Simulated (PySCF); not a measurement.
C6H10OSi: results and run times by method

C6H10OSi (SMILES C#C[SiH](CC=C)OC) has 18 atoms, and is taken here as neutral and with spin multiplicity 1. An NMR calculation at the PBE0/pcSseg-1 level (193 basis functions) took 17 s in PySCF, on 1 thread of an AMD EPYC 9B45 (Zen 5). Every run below took under a minute.

Neighbour distances include: Si–O 1.62 Å, Si–C 1.86 to 1.90 Å, C–O 1.39 Å, C–C 1.20 to 1.49 Å. NMR calculations, run with PySCF 2.14.0 (with in-house routines). Settings: pcSseg-1 (193 functions); density fitting. Each one ran with 1 thread of an AMD EPYC 9B45 (Zen 5).

Method  Mean C shielding (ppm)  Mean H shielding (ppm)  HOMO–LUMO gap (eV)  Wall time  Notes
BP86    93.3                    27.71                   4.78                14 s       continuum solvent, cyclohexane
OLYP    98.4                    27.86                   4.86                42 s       also field gradients and a triplet excitation
PBE0    97.3                    27.84                   6.80                17 s       also field gradients

No ratio to BP86 is drawn for PBE0, since the runs differ in settings.

Times are wall-clock times, each measured once on a host shared with other jobs, which makes it rough. The results hold for the settings shown, and need not be converged.
